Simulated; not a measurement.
How long does RPA@PBE take for In7Sb6F3?

In7Sb6F3 has 16 atoms, and is taken here as neutral and with spin multiplicity 1. A run at the RPA@PBE/def2-SVP level (380 basis functions) needed 16 s, on one NVIDIA H100 GPU and 2 threads of an AMD EPYC 7R13 (Zen 3), building on an earlier run. Every run below took under a minute.

Neighbour distances include: Sb–Sb 2.74 to 2.91 Å, In–Sb 2.78 to 3.45 Å, In–In 3.04 to 3.52 Å, Sb–F 2.17 Å. Single points, computed with an electronic-structure code. Settings: no search from other starts. Each run used one NVIDIA H100 GPU and 2 threads of an AMD EPYC 7R13 (Zen 3).

Method     Basis                      Energy (hartree)  Correlation energy (hartree)  HOMO–LUMO gap (eV)  Dipole (D)  Wall time  Notes
PBE-D4     def2-SVP (380 functions)   −3072.17871       –                             0.67                –           8.5 s      core potential; started from an earlier run
r²SCAN-D4  def2-TZVP (743 functions)  −3073.77850       –                             0.79                –           9.0 s      density fitting; core potential; started from an earlier run
HF         STO-3G (366 functions)     −77582.93457      –                             4.35                –           16 s
B3LYP-D4   def2-TZVP (743 functions)  −3073.82805       –                             1.50                5.73        17 s       density fitting; core potential; started from an earlier run; also forces
PBE0-D4    def2-SVP (380 functions)   −3072.17592       –                             1.69                –           12 s       core potential; started from an earlier run
MP2        def2-SVP (380 functions)   −3060.43431       −1.88400                      –                   –           15 s       55 frozen orbitals; core potential; started from an earlier run
RPA@PBE    def2-SVP (380 functions)   −3061.20848       −2.92277                      –                   –           16 s       55 frozen orbitals; core potential; started from an earlier run

No ratio to PBE-D4/def2-SVP is drawn for the higher levels, because of different settings or a start from an earlier run.

The RPA@PBE/def2-SVP run was launched with:
    dft run in.yaml --threads 2 --pin off --events-out ev --progress --plain --max-ram 32768MiB --backend cuda --devices 0, --max-vram 18GiB

Each time is the wall time of a single run on a shared host, where other jobs can slow it. Other jobs may have used the GPU too. The program was a development build of December 2026, and later builds may differ in speed. The results hold for the settings shown, and need not be converged.
